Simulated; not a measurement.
# Timings for AgInS2: PBE, HSE06 and more

The system is a crystal of composition AgInS2. A run at the HSE06 level (8 atoms, 4×4×4 k mesh) took 3.3 min, on one NVIDIA H100 GPU and 1 thread of an AMD EPYC 7R13 (Zen 3).

Cell: 8 atoms, space group I-42d, edges of 7.039 Å, angles of 130.5°, 130.5° and 72.6°, 24.62 Å³ per atom. Single points with forces, stress and bands on a path, run with an electronic-structure code. Settings: no spin polarisation.

| Method | Basis | k mesh | Gap (eV) | Pressure (GPa) | Largest force (eV/Å) | Wall time | Hardware | Notes |
| --- | --- | --- | --- | --- | --- | --- | --- | --- |
| PBE | PAW, 420 eV | 6×6×6 | 0.42 | 1.6 | 0.185 | 62 s | 1 thread, AMD EPYC 7R13 (Zen 3) | also fields on a grid |
| r²SCAN | PAW, 500 eV | 6×6×6 | 0.82 | 0.0 | 0.003 | 57 s | 1 thread, AMD EPYC 7R13 (Zen 3) |  |
| HSE06 | PAW, 420 eV | 4×4×4 | 1.47 | 0.2 | 0.149 | 3.3 min | 1 × NVIDIA H100 + 1 thread, AMD EPYC 7R13 (Zen 3) |  |

No ratio to PBE is drawn for r²SCAN or HSE06, since the runs differ in hardware or settings.

Starting cell: 8 atoms, space group I-42d, edges of 7.116 Å, angles of 130.8°, 130.8° and 72.2°, 25.25 Å³ per atom. Relaxation of cell and atoms, computed with an electronic-structure code. Settings: plane waves to 500 eV with PAW; a 6×6×6 k mesh; no spin polarisation. r²SCAN took 3.3 min on 1 thread of an AMD EPYC 7R13 (Zen 3). Result: relaxed volume 24.62 Å³/atom, gap 0.82 eV.

The r²SCAN (relaxation) run was launched with `dft run input.yaml --threads 1 --pin off --max-ram 29491MiB --backend cpu --events-out ev --progress --plain --runs-dir out`.

Times are wall-clock times, each measured once on a host shared with other jobs, which makes it rough. Other jobs may have used the GPU too. The times of the program are those of a development build of December 2026. Gaps are read on the k mesh, which can miss the band edges. Results belong to these settings; their convergence is not shown here.
